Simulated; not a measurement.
# C3H9GeNSi: results and run times by method

C3H9GeNSi (SMILES [GeH3][NH][SiH]1C=CC1) has 15 atoms, and is taken here as neutral and with spin multiplicity 1. A run at the r²SCAN-D4/def2-SVP level (151 basis functions) finished in 2.5 s, on 4 threads of an Arm Neoverse V1. Every run below took under ten seconds.

Neighbour distances include: Ge–N 1.81 Å, Si–N 1.73 Å, Si–C 1.90 to 1.92 Å, C–C 1.33 to 1.50 Å. Single points, run with an electronic-structure code. Each run used 4 threads of an Arm Neoverse V1.

| Method | Basis | Energy (hartree) | Wall time | Notes |
| --- | --- | --- | --- | --- |
| r²SCAN-D4 | def2-SVP (151 functions) | −2540.34732 | 2.5 s | no search from other starts |
| HF | STO-3G (56 functions) | −2508.55984 | 0.26 s |  |

No cost ratio is given, since the runs differ in settings.

The r²SCAN-D4/def2-SVP run was launched with `dft run input.yaml --threads 4 --pin off --max-ram 7830MiB --events-out events.jsonl --progress --plain --runs-dir runs`.

Times are wall-clock times, each measured once on a host shared with other jobs, which makes it rough. The program was a development build of December 2026, and later builds may differ in speed. Unless noted, its times include a search for a lower state from other starts. The results hold for the settings shown, and need not be converged.
